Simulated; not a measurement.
# What PBE and CCSD(T) cost for C3H4F

C3H4F has 8 atoms, and is taken here with a charge of +1 and with spin multiplicity 1. A run at the CCSD(T)/def2-TZVPP level (180 basis functions) took 73 s, on 2 threads of an Arm Neoverse N1.

Neighbour distances: C–F 1.26 Å, C–C 1.36 to 1.39 Å, C–H 1.08 to 1.09 Å. The geometry need not be a minimum. Single points, computed with an electronic-structure code. Settings: def2-TZVPP (180 functions). Each one ran with 2 threads of an Arm Neoverse N1.

| Method | Energy (hartree) | Correlation energy (hartree) | HOMO–LUMO gap (eV) | Wall time | Notes |
| --- | --- | --- | --- | --- | --- |
| PBE-D4 | −216.05243 | – | – | 2.4 s |  |
| r²SCAN-D4 | −216.18627 | – | – | 5.0 s |  |
| B3LYP-D4 | −216.31081 | – | – | 3.4 s |  |
| PBE0-D4 | −216.06070 | – | 5.91 | 3.4 s |  |
| ωB97M-V | −216.21780 | – | – | 9.5 s |  |
| CCSD(T) | −215.88629 | −0.74884 | – | 73 s | 4 frozen orbitals |

With matching settings and hardware, r²SCAN-D4 took about 2.1 times as long as PBE-D4, ωB97M-V about 4.0 times and CCSD(T) about 31 times.

The CCSD(T) run was launched with `dft run in.yaml --threads 2 --pin off --events-out ev --progress --plain --max-ram 4352MiB`.

Each time is the wall time of a single run on a shared host, where other jobs can slow it. The times of the program are those of a development build of December 2026. Unless noted, its times include a search for a lower state from other starts. The results hold for the settings shown, and need not be converged.
